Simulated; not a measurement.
# How long does PBE0 take for TaN3H6S?

TaN3H6S has 11 atoms, and is taken here with a charge of +1 and with spin multiplicity 2. A run at the PBE0/def2-TZVPD level (254 basis functions) needed 2.4 min, on 2 threads of an AMD EPYC 9R45 (Zen 5).

Neighbour distances: Ta–S 2.18 Å, Ta–N 1.98 Å, N–H 1.02 Å. Single point, computed with an electronic-structure code. Settings: def2-TZVPD (254 functions); unrestricted; core potential. PBE0 took 2.4 min on 2 threads of an AMD EPYC 9R45 (Zen 5). Result: energy −622.68548 hartree.

Another geometry was used too. Neighbour distances: Ta–S 2.09 Å, Ta–N 1.90 Å, N–H 0.97 Å. The geometry need not be a minimum. Single point with forces, computed with an electronic-structure code. Settings: def2-SVP (122 functions); unrestricted; core potential. r²SCAN50-D3(BJ)-ATM took 3.1 min on 4 threads of an Arm Neoverse V1. Result: energy −622.39463 hartree.

The PBE0/def2-TZVPD run was launched with `dft run input.yaml --threads 2 --pin off --max-ram 5220MiB --events-out events.jsonl --progress --plain --runs-dir runs`.

Times are wall-clock times, each measured once on a host shared with other jobs, which makes it rough. The times of the program are those of a development build of December 2026. Unless noted, its times include a search for a lower state from other starts. Results belong to these settings; their convergence is not shown here.
